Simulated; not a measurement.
# Timings for C2H6O3Si: PBE, CCSD(T) and more

C2H6O3Si (SMILES CO[SiH](O)C=O) has 12 atoms, and is taken here as neutral and with spin multiplicity 1. A run at the CCSD(T)/def2-TZVPP level (281 basis functions) took 5.5 min, on 4 threads of an Arm Neoverse V2. Every run below took under ten minutes.

Neighbour distances include: Si–O 1.63 Å, Si–C 1.92 Å, C–O 1.21 to 1.41 Å, Si–H 1.48 Å. Single points, run with an electronic-structure code. Each one ran with 4 threads of an Arm Neoverse V2.

| Method | Basis | Energy (hartree) | Correlation energy (hartree) | HOMO–LUMO gap (eV) | Dipole (D) | Wall time | Notes |
| --- | --- | --- | --- | --- | --- | --- | --- |
| PBE-D4 | def2-TZVPP (281 functions) | −594.70598 | – | 2.81 | 1.94 | 3.0 s | also forces |
| r²SCAN-D4 | def2-TZVPP (281 functions) | −595.01014 | – | 3.28 | 2.06 | 6.0 s | also forces |
| PBE0-D4 | def2-TZVPP (281 functions) | −594.73846 | – | 5.48 | – | 3.6 s |  |
| ωB97M-V | def2-TZVPP (281 functions) | −595.07237 | – | 10.11 | 2.21 | 14 s | also forces |
| ωB97X-V | def2-TZVPP (281 functions) | −595.04805 | – | 10.31 | – | 9.5 s |  |
| B2PLYP | def2-TZVPP (281 functions) | −594.86124 | – | – | – | 7.5 s | 10 frozen orbitals |
| MP2 | def2-QZVPP (535 functions) | −594.22930 | −1.23685 | – | – | 29 s | 10 frozen orbitals |
| CCSD(T) | def2-TZVPP (281 functions) | −594.19523 | −1.22679 | – | – | 5.5 min | 10 frozen orbitals |

On like hardware and at like settings, r²SCAN-D4/def2-TZVPP took about 2.0 times as long as PBE-D4/def2-TZVPP, and ωB97M-V/def2-TZVPP about 4.7 times. No ratio to PBE-D4/def2-TZVPP is drawn for the other higher levels, since the runs differ in settings.

The CCSD(T)/def2-TZVPP run was launched with `dft run in.yaml --threads 4 --pin off --events-out ev --progress --plain --max-ram 10444MiB`.

Times are wall-clock times, each measured once on a host shared with other jobs, which makes it rough. The program was a development build of December 2026, and later builds may differ in speed. Unless noted, its times include a search for a lower state from other starts. The results hold for the settings shown, and need not be converged.
